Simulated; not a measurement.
How long does CCSD(T) take for Si2H3S?

Si2H3S (SMILES [SiH2][SiH]=S) has 6 atoms, and is taken here as neutral and with spin multiplicity 2. A run at the CCSD(T)/def2-TZVPP level (168 basis functions) needed 78 s, on 2 threads of an Arm Neoverse V1. Every run below took under five minutes.

Neighbour distances: Si–S 1.96 Å, Si–Si 2.25 Å, Si–H 1.48 to 1.49 Å. Single points, run with an electronic-structure code. Settings: def2-TZVPP (168 functions); unrestricted. Each one ran with 2 threads of an Arm Neoverse V1.

Method     Energy (hartree)  Correlation energy (hartree)  Wall time  Notes
PBE-D4     −978.51219        –                             4.2 s
r²SCAN-D4  −978.89867        –                             11 s
B3LYP-D4   −979.04466        –                             5.5 s
PBE0-D4    −978.59625        –                             5.5 s
ωB97M-V    −978.89935        –                             18 s
CCSD(T)    −977.59937        −0.45435                      78 s       15 frozen orbitals

No ratio to PBE-D4 is drawn for the higher levels, because of different settings or searches for a lower state.

The CCSD(T) run was launched with:
    dft run in.yaml --threads 2 --pin off --events-out ev --progress --plain --max-ram 4352MiB

Times are wall-clock times, each measured once on a host shared with other jobs, which makes it rough. The times of the program are those of a development build of December 2026. Unless noted, its times include a search for a lower state from other starts. Results belong to these settings; their convergence is not shown here.
